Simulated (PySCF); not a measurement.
# CHLaN: results and run times by method

CHLaN has 4 atoms, and is taken here with a charge of +2 and with spin multiplicity 1. A run at the ωB97X level (64 basis functions) needed 2.3 s in PySCF, on 2 threads of an Arm Neoverse V1, building on an earlier run. Every run below took under ten seconds.

Neighbour distances: La–N 2.64 Å, C–N 1.15 Å, C–H 1.09 Å. Single points with forces, run with PySCF 2.14.0. Settings: La lcecp-0-SVP with ECP47, N def2-SVP, C def2-SVP, H def2-SVP (64 functions); density fitting; one f electron in the core, outside the multiplicity; started from an earlier run. Each one ran with 2 threads of an Arm Neoverse V1.

| Method | Energy (hartree) | HOMO–LUMO gap (eV) | Wall time |
| --- | --- | --- | --- |
| PBE | −118.79513 | 6.79 | 1.9 s |
| ωB97X | −118.88780 | 13.75 | 2.3 s |

No ratio is drawn from the two times, because of a start from an earlier run.

The ωB97X run was launched with `OMP_NUM_THREADS=2 python run.py`.

Each time is the wall time of a single run on a host shared with other jobs, which makes it rough. The results hold for the settings shown, and need not be converged.
